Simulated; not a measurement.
TiH2O2I2 at 2 levels of theory: results, times and hardware

TiH2O2I2 has 7 atoms, and is taken here as neutral and with spin multiplicity 3, which need not be its ground state. A run at the r²SCAN-D4/def2-SVP level (121 basis functions) finished in 11 s, on 2 threads of an Arm Neoverse V2. Every run below took under a minute.

Neighbour distances include: I–I 3.37 Å, Ti–I 2.81 to 2.97 Å, O–I 2.42 Å, Ti–O 1.66 to 1.70 Å. Single points, computed with an electronic-structure code. Settings: unrestricted. Each one ran with 2 threads of an Arm Neoverse V2.

Method     Basis                     Energy (hartree)  Wall time  Notes
r²SCAN-D4  def2-SVP (121 functions)  −1596.49737       11 s       no search from other starts; core potential
HF         STO-3G (84 functions)     −14690.18695      12 s

No cost ratio is given, since the runs differ in settings.

The r²SCAN-D4/def2-SVP run was launched with:
    dft run input.yaml --threads 2 --pin off --max-ram 5220MiB --events-out events.jsonl --progress --plain --runs-dir runs

Each time is the wall time of a single run on a host shared with other jobs, which makes it rough. The times of the program are those of a development build of December 2026. Unless noted, its times include a search for a lower state from other starts. The results hold for the settings shown, and need not be converged.
